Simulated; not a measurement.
# The cost of calculations on C3H4F3N

C3H4F3N (SMILES NC=CC(F)(F)F) has 11 atoms, and is taken here as neutral and with spin multiplicity 1. A run at the CCSD(T)/def2-SVP level (118 basis functions) finished in 38 s, on 2 threads of an Intel Xeon at 2.5 GHz (Skylake/Cascade Lake). Every run below took under a minute.

Neighbour distances include: C–F 1.35 to 1.36 Å, C–N 1.36 Å, C–C 1.35 to 1.48 Å, N–H 1.01 Å. Single points, computed with an electronic-structure code. Each one ran with 2 threads of an Intel Xeon at 2.5 GHz (Skylake/Cascade Lake).

| Method | Basis | Energy (hartree) | Correlation energy (hartree) | Wall time | Notes |
| --- | --- | --- | --- | --- | --- |
| MP2 | def2-TZVPP (273 functions) | −470.32500 | −1.43116 | 17 s | 7 frozen orbitals |
| CCSD(T) | def2-SVP (118 functions) | −469.50229 | −1.17617 | 38 s | 7 frozen orbitals |

No cost ratio is given, since the runs differ in settings.

Another geometry was used too. Neighbour distances include: C–F 1.34 to 1.36 Å, C–N 1.35 Å, C–C 1.34 to 1.48 Å, N–H 1.00 to 1.01 Å. Single point, computed with an electronic-structure code. Settings: def2-SVP (118 functions); no search from other starts. r²SCAN-D4 took 3.3 s on 2 threads of an Intel Xeon at 2.5 GHz (Skylake/Cascade Lake). Result: energy −470.42456 hartree, HOMO–LUMO gap 5.10 eV.

The CCSD(T)/def2-SVP run was launched with `dft run input.yaml --threads 2 --pin off --max-ram 5220MiB --events-out events.jsonl --progress --plain --runs-dir runs`.

Each time is the wall time of a single run on a shared host, where other jobs can slow it. The times of the program are those of a development build of December 2026. Unless noted, its times include a search for a lower state from other starts. The results hold for the settings shown, and need not be converged.
